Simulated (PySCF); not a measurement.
# The cost of calculations on TiHCl4F

TiHCl4F has 7 atoms, and is taken here as neutral and with spin multiplicity 1. A run at the CCSD(T)/def2-SVP level (122 basis functions) finished in 1.9 min in PySCF, on 2 threads of an Intel Xeon Platinum 8488C (Sapphire Rapids). Every run below took under five minutes.

Neighbour distances: Ti–Cl 2.16 to 2.19 Å, F–H 0.92 Å. No bond of normal length joins TiCl4 and HF, which come within 2.47 Å. Single points, run with PySCF 2.14.0. Settings: density fitting. Hardware for each run: 2 threads of an Intel Xeon Platinum 8488C (Sapphire Rapids).

| Method | Basis | Energy (hartree) | Correlation energy (hartree) | HOMO–LUMO gap (eV) | Dipole (D) | Wall time | Notes |
| --- | --- | --- | --- | --- | --- | --- | --- |
| PBE-D4 | def2-TZVPP (277 functions) | −2790.05994 | – | 3.61 | 1.13 | 29 s |  |
| SVWN5 | def2-TZVPP (277 functions) | −2782.54115 | – | 3.54 | 1.18 | 21 s |  |
| r²SCAN-D4 | def2-TZVPP (277 functions) | −2790.92802 | – | 3.96 | 1.16 | 48 s |  |
| B3LYP-D4 | def2-TZVPP (277 functions) | −2791.18951 | – | 5.29 | 1.18 | 28 s |  |
| PBE0-D4 | def2-TZVPP (277 functions) | −2790.20050 | – | 5.79 | 1.18 | 27 s |  |
| ωB97M-V | def2-TZVPP (277 functions) | −2790.91304 | – | 10.09 | 1.16 | 2.0 min |  |
| B2PLYP | def2-TZVPP (277 functions) | −2790.37143 | – | – | – | 32 s | 26 frozen orbitals |
| MP2 | def2-TZVPP (277 functions) | −2788.25092 | −1.47342 | – | – | 9.3 s | 26 frozen orbitals |
| CCSD(T) | def2-SVP (122 functions) | −2787.02089 | −1.13693 | – | – | 1.9 min | 26 frozen orbitals |

At the same numerical settings on the same kind of machine, ωB97M-V/def2-TZVPP took about 4.1 times as long as PBE-D4/def2-TZVPP, B2PLYP/def2-TZVPP about 1.1 times and MP2/def2-TZVPP about 0.32 times. A ratio under one can come from fewer iterations or a quieter host. No ratio to PBE-D4/def2-TZVPP is drawn for CCSD(T)/def2-SVP, since the runs differ in settings.

The CCSD(T)/def2-SVP run was launched with `python input.py`.

Each time is the wall time of a single run on a shared host, where other jobs can slow it. Results belong to these settings; their convergence is not shown here.
